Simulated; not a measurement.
The cost of calculations on CH2CuLiOSi

CH2CuLiOSi has 7 atoms, and is taken here as neutral and with spin multiplicity 1. A run at the r²SCAN-D4/def2-SVP level (96 basis functions) needed 6.3 s, on 1 thread of an Intel Xeon at 2.5 GHz (Skylake/Cascade Lake). Every run below took under a minute.

Neighbour distances include: Cu–C 1.93 Å, Li–Cu 2.44 Å, Si–O 1.56 Å, Si–C 1.79 Å. Single points, run with an electronic-structure code. Each one ran with 1 thread of an Intel Xeon at 2.5 GHz (Skylake/Cascade Lake).

Method     Basis                    Energy (hartree)  Wall time  Notes
r²SCAN-D4  def2-SVP (96 functions)  −2051.54649       6.3 s      no search from other starts
HF         STO-3G (44 functions)    −2025.65407       11 s

No cost ratio is given, since the runs differ in settings.

The r²SCAN-D4/def2-SVP run was launched with:
    dft run input.yaml --threads 1 --pin off --max-ram 2610MiB --events-out events.jsonl --progress --plain --runs-dir runs

Each time is the wall time of a single run on a shared host, where other jobs can slow it. The times of the program are those of a development build of December 2026. Unless noted, its times include a search for a lower state from other starts. The results hold for the settings shown, and need not be converged.
